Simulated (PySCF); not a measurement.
# What revPBE and TPSSh cost for CHCeN

CHCeN has 4 atoms, and is taken here with a charge of +3 and with spin multiplicity 1. A run at the TPSSh level (66 basis functions) finished in 2.6 s in PySCF, on 2 threads of an Arm Neoverse V1, building on an earlier run. Every run below took under ten seconds.

Neighbour distances: Ce–N 2.34 Å, C–N 1.16 Å, C–H 1.11 Å. Single points with forces, computed with PySCF 2.14.0. Settings: Ce lcecp-1-SVP with ECP47, N def2-SVP, C def2-SVP, H def2-SVP (66 functions); density fitting; one f electron in the core, outside the multiplicity; started from an earlier run. Each one ran with 2 threads of an Arm Neoverse V1.

| Method | Energy (hartree) | HOMO–LUMO gap (eV) | Wall time |
| --- | --- | --- | --- |
| revPBE | −124.34954 | 4.81 | 2.2 s |
| TPSSh | −124.34351 | 5.91 | 2.6 s |

No cost ratio is given, because of a start from an earlier run.

The TPSSh run was launched with `OMP_NUM_THREADS=2 python run.py`.

Times are wall-clock times, each measured once on a host shared with other jobs, which makes it rough. The results hold for the settings shown, and need not be converged.
